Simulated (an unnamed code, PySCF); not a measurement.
# C3H4N2: results and run times by method

C3H4N2 (SMILES C=C(N)C#N) has 9 atoms, and is taken here as neutral and with spin multiplicity 3, which need not be its ground state. A run at the B3LYP/6-31G* level (83 basis functions) finished in 12 s in the unnamed code, on 1 thread of an Arm Neoverse V1.

Neighbour distances: C–N 1.15 to 1.38 Å, C–C 1.34 to 1.44 Å, N–H 1.01 Å, C–H 1.08 Å. Single points, computed with the unnamed code. Settings: unrestricted. Each one ran with 1 thread of an Arm Neoverse V1.

| Method | Basis | Energy (hartree) | Wall time |
| --- | --- | --- | --- |
| HF | 3-21G (53 functions) | −223.43579 | 1.2 s |
| B3LYP | 6-31G* (83 functions) | −226.05772 | 12 s |

No cost ratio is given, since the runs differ in settings.

The geometry is the same as above. Single point, computed with PySCF 2.14.0. Settings: aug-pc-1 (151 functions); unrestricted; BLYP. Result: energy −225.97260 hartree, dipole 5.23 D.

The B3LYP/6-31G* run was launched with `dft run job.yaml --threads 1 --pin off --max-ram 2610MiB --events-out events.jsonl --progress --plain --runs-dir runs`.

Times are wall-clock times, each measured once on a host shared with other jobs, which makes it rough. The times of the unnamed code are those of a development build of December 2026. Unless noted, its times include a search for a lower state from other starts. The results hold for the settings shown, and need not be converged.
